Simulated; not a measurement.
# Timings for Ru3: PBE, RPA@PBE and more

Ru3 has 3 atoms, and is taken here with a charge of −1 and with spin multiplicity 4, which need not be its ground state. A run at the RPA@PBE/def2-TZVPD level (120 basis functions) took 7.5 s, on 4 threads of an Arm Neoverse V2, building on an earlier run.

Neighbour distances: Ru–Ru 2.12 Å. Single points, computed with an electronic-structure code. Settings: def2-TZVPD (120 functions); unrestricted; no search from other starts; core potential; started from an earlier run. Each one ran with 4 threads of an Arm Neoverse V2.

| Method | Energy (hartree) | Correlation energy (hartree) | Wall time | Notes |
| --- | --- | --- | --- | --- |
| PBE-D4 | −284.76849 | – | 7.5 s |  |
| r²SCAN-D4 | −284.75519 | – | 26 s |  |
| B3LYP-D4 | −284.71502 | – | 26 s |  |
| CAM-B3LYP-D4 | −284.41018 | – | 21 s |  |
| HSE06-D4 | −284.55357 | – | 22 s |  |
| B2PLYP | −284.17840 | – | 87 s | no frozen orbitals |
| RPA@PBE | −284.06598 | −2.24922 | 7.5 s | no frozen orbitals |

No ratio to PBE-D4 is drawn for the higher levels, because of a start from an earlier run. The highest filled level lies above zero in at least one run, where the extra charge is then held only by the finite basis. ⟨S²⟩ of the unrestricted determinant reaches 5.94, against 3.75 for a pure spin state.

The RPA@PBE run was launched with `dft run in.yaml --threads 4 --pin off --events-out ev --progress --plain --max-ram 3916MiB`.

Each time is the wall time of a single run on a host shared with other jobs, which makes it rough. The times of the program are those of a development build of December 2026. Results belong to these settings; their convergence is not shown here.
